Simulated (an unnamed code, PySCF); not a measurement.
# What r²SCAN cost for C3H7NS

C3H7NS (SMILES C=NCCS) has 12 atoms, and is taken here as neutral and with spin multiplicity 1.

Neighbour distances include: C–S 1.83 Å, C–N 1.25 to 1.43 Å, C–C 1.53 Å, S–H 1.33 Å. Single points, run with the unnamed code. Each one ran with 2 threads of an Arm Neoverse V1.

| Method | Basis | Energy (hartree) | Wall time | Notes |
| --- | --- | --- | --- | --- |
| r²SCAN-D4 | def2-SVP (109 functions) | −571.05562 | 2.6 s | no search from other starts |
| HF | STO-3G (36 functions) | −563.15376 | 0.18 s |  |

Another geometry was used too. Neighbour distances include: C–S 1.83 Å, C–N 1.25 to 1.43 Å, C–C 1.52 Å, S–H 1.33 Å. TDDFT calculation with polarisability and fields on a grid, computed with PySCF 2.14.0 (with in-house routines). Settings: def2-SVPD (163 functions); density fitting; PBE0 (6 singlets and 2 triplets). Result: lowest singlet excitation 4.90 eV, HOMO–LUMO gap 6.24 eV.

The r²SCAN-D4/def2-SVP run was launched with `dft run input.yaml --threads 2 --pin off --max-ram 4350MiB --events-out events.jsonl --progress --plain --runs-dir runs`.

Times are wall-clock times, each measured once on a shared host, where other jobs can slow it. The times of the unnamed code are those of a development build of December 2026. Unless noted, its times include a search for a lower state from other starts. The results hold for the settings shown, and need not be converged.
